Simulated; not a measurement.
# How long does B3LYP take for BNH3F2?

BNH3F2 has 7 atoms, and is taken here as neutral and with spin multiplicity 2. A geometry optimisation at the B3LYP/def2-SVP level (71 basis functions) finished in 20 s, on 2 threads of an Intel Xeon Platinum 8175M (Skylake).

Neighbour distances at the start: B–F 1.32 Å, N–H 1.02 to 1.05 Å. No bond of normal length joins BF2 and NH3, which come within 2.39 Å. Geometry optimisation, computed with an electronic-structure code. Settings: def2-SVP (71 functions); unrestricted. B3LYP took 20 s on 2 threads of an Intel Xeon Platinum 8175M (Skylake). Result: energy −280.91404 hartree, dipole 0.23 D.

Neighbour distances at the start: B–F 1.35 Å, N–H 1.03 to 1.04 Å. No bond of normal length joins BF2 and NH3, which come within 2.39 Å. Geometry optimisation, run with an electronic-structure code. Settings: cc-pVDZ (71 functions); unrestricted. PBE-D4 took 18 s on 2 threads of an AMD EPYC 7R43 (Zen 3). Result: energy −280.83650 hartree, dipole 0.65 D.

The B3LYP/def2-SVP run was launched with `dft run input.yaml --threads 2 --pin off --max-ram 3072MiB --backend cpu --events-out ev --progress --plain --runs-dir out`.

Times are wall-clock times, each measured once on a shared host, where other jobs can slow it. The times of the program are those of a development build of December 2026. Unless noted, its times include a search for a lower state from other starts. Results belong to these settings; their convergence is not shown here.
